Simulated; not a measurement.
Si2NH at 11 levels of theory: results, times and hardware

Si2NH has 4 atoms, and is taken here with a charge of +1 and with spin multiplicity 2. A run at the CCSDT(Q)/cc-pVDZ level (55 basis functions) finished in 2.8 min, on 1 thread of an Arm Neoverse V2. Every run below took under five minutes.

Neighbour distances: Si–Si 2.34 Å, Si–N 1.58 Å, Si–H 1.52 Å. Single points, run with an electronic-structure code. Settings: cc-pVDZ (55 functions). Each one ran with 1 thread of an Arm Neoverse V2.

Method    Energy (hartree)  Correlation energy (hartree)  Wall time  Notes
PBE       −633.49266        –                             9.5 s      unrestricted
revPBE    −633.72316        –                             9.5 s      unrestricted
r²SCAN    −633.75577        –                             25 s       unrestricted; also forces
HF        −632.45489        –                             4.6 s      unrestricted
B3LYP     −633.88136        –                             4.0 s      unrestricted
PBE0      −633.53141        –                             4.8 s      unrestricted; also forces
ωB97M-V   −633.79172        –                             21 s       unrestricted; also forces
PBE-QIDH  −633.30789        –                             7.5 s      11 frozen orbitals; unrestricted
RPA@PBE   −632.92965        −0.55014                      13 s       11 frozen orbitals; unrestricted
CCSD(T)   −632.77922        −0.34475                      27 s       11 frozen orbitals; restricted open-shell; also forces
CCSDT(Q)  −632.78410        −0.34962                      2.8 min    11 frozen orbitals; restricted open-shell

No ratio to PBE is drawn for the higher levels, because of different settings or searches for a lower state. ⟨S²⟩ of the unrestricted determinant reaches 1.51, against 0.75 for a pure spin state. CCSDT(Q) lies 4.88 millihartree below CCSD(T). The T1 diagnostic reaches 0.052, so coupled cluster is less dependable here than usual.

The CCSDT(Q) run was launched with:
    dft run in.yaml --threads 1 --pin off --events-out ev --progress --plain --max-ram 2393MiB

Each time is the wall time of a single run on a shared host, where other jobs can slow it. The program was a development build of December 2026, and later builds may differ in speed. Unless noted, its times include a search for a lower state from other starts. Results belong to these settings; their convergence is not shown here.
